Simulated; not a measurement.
# Si2H3BrClF: results and run times by method

Si2H3BrClF (SMILES F[Si]([SiH3])(Cl)Br) has 8 atoms, and is taken here as neutral and with spin multiplicity 1. A run at the CCSD(T)/def2-TZVPP level (247 basis functions) finished in 50 s, on 4 threads of an Intel Xeon 6975P-C (Granite Rapids). Every run below took under a minute.

Neighbour distances include: Si–Br 2.21 Å, Si–Cl 2.04 Å, Si–Si 2.33 Å, Si–F 1.59 Å. Single points, computed with an electronic-structure code. Hardware for each run: 4 threads of an Intel Xeon 6975P-C (Granite Rapids).

| Method | Basis | Energy (hartree) | Correlation energy (hartree) | HOMO–LUMO gap (eV) | Dipole (D) | Wall time | Notes |
| --- | --- | --- | --- | --- | --- | --- | --- |
| BLYP-D4 | def2-TZVPP (247 functions) | −3715.25616 | – | 5.84 | – | 1.2 s |  |
| revPBE-D4 | def2-TZVPP (247 functions) | −3714.79053 | – | 5.85 | – | 1.2 s |  |
| B97M-V | def2-TZVPP (247 functions) | −3714.47077 | – | 6.36 | – | 4.6 s |  |
| r²SCAN-D4 | def2-TZVPP (247 functions) | −3715.10089 | – | 6.37 | 1.64 | 2.5 s | also forces |
| CAM-B3LYP-D4 | def2-TZVPP (247 functions) | −3715.37148 | – | 10.24 | – | 2.6 s |  |
| HSE06-D4 | def2-TZVPP (247 functions) | −3714.43387 | – | 7.08 | – | 2.6 s |  |
| PBE0-D4 | def2-TZVPP (247 functions) | −3714.45470 | – | 7.85 | – | 2.4 s |  |
| PBE-QIDH | def2-TZVPP (247 functions) | −3713.87514 | – | – | – | 3.6 s | 25 frozen orbitals |
| MP2 | def2-QZVPP (446 functions) | −3712.63800 | −1.33256 | – | – | 14 s | 25 frozen orbitals |
| RPA@PBE | def2-TZVPP (247 functions) | −3712.67560 | −1.53039 | – | – | 3.0 s | 25 frozen orbitals |
| CCSD(T) | def2-TZVPP (247 functions) | −3712.25305 | −1.03262 | – | – | 50 s | 25 frozen orbitals |

With matching settings and hardware, PBE-QIDH/def2-TZVPP took about 3.0 times as long as BLYP-D4/def2-TZVPP, RPA@PBE/def2-TZVPP about 2.5 times and CCSD(T)/def2-TZVPP about 41 times. No ratio to BLYP-D4/def2-TZVPP is drawn for r²SCAN-D4/def2-TZVPP or MP2/def2-QZVPP, since the runs differ in settings.

The CCSD(T)/def2-TZVPP run was launched with `dft run in.yaml --threads 4 --pin off --events-out ev --progress --plain --max-ram 10444MiB`.

Times are wall-clock times, each measured once on a shared host, where other jobs can slow it. The times of the program are those of a development build of December 2026. Unless noted, its times include a search for a lower state from other starts. Results belong to these settings; their convergence is not shown here.
